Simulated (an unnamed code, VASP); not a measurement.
# What r²SCAN cost for InI2Br

The system is a crystal of composition InI2Br. A relaxation of cell and atoms at the r²SCAN+rVV10 level (8 atoms, 6×6×4 k mesh) needed 6.6 min in the unnamed code, on 4 threads of an AMD EPYC (Zen 3).

Starting cell: 8 atoms, space group C2/m, edges of 7.243, 7.243 and 8.235 Å, angles of 106.5°, 106.5° and 44.3°, 35.86 Å³ per atom. Relaxation of cell and atoms, computed with the unnamed code. Further output: fields on a grid. Settings: plane waves to 500 eV with PAW; a 6×6×4 k mesh; no spin polarisation. r²SCAN+rVV10 took 6.6 min on 4 threads of an AMD EPYC (Zen 3). Result: relaxed volume 35.72 Å³/atom, gap 1.06 eV.

The cell is the same as at the start above. Single point with forces, stress and fields on a grid, run with VASP 6.6.1. Settings: plane waves to 500 eV with PAW (Br, I, In_d); a 4×4×4 k mesh; no spin polarisation; PBEsol with 1 MPI rank on an AMD EPYC (Zen 5). Result: gap 0.90 eV, pressure 0.0 GPa, largest force 0.007 eV/Å.

The r²SCAN+rVV10 run was launched with `dft run input.yaml --threads 4 --pin off --max-ram 4608MiB --backend cpu --events-out ev --progress --plain --runs-dir out`.

Times are wall-clock times, each measured once on a host shared with other jobs, which makes it rough. The unnamed code was a development build of December 2026, and later builds may differ in speed. Gaps are read on the k mesh, which can miss the band edges. Results belong to these settings; their convergence is not shown here.
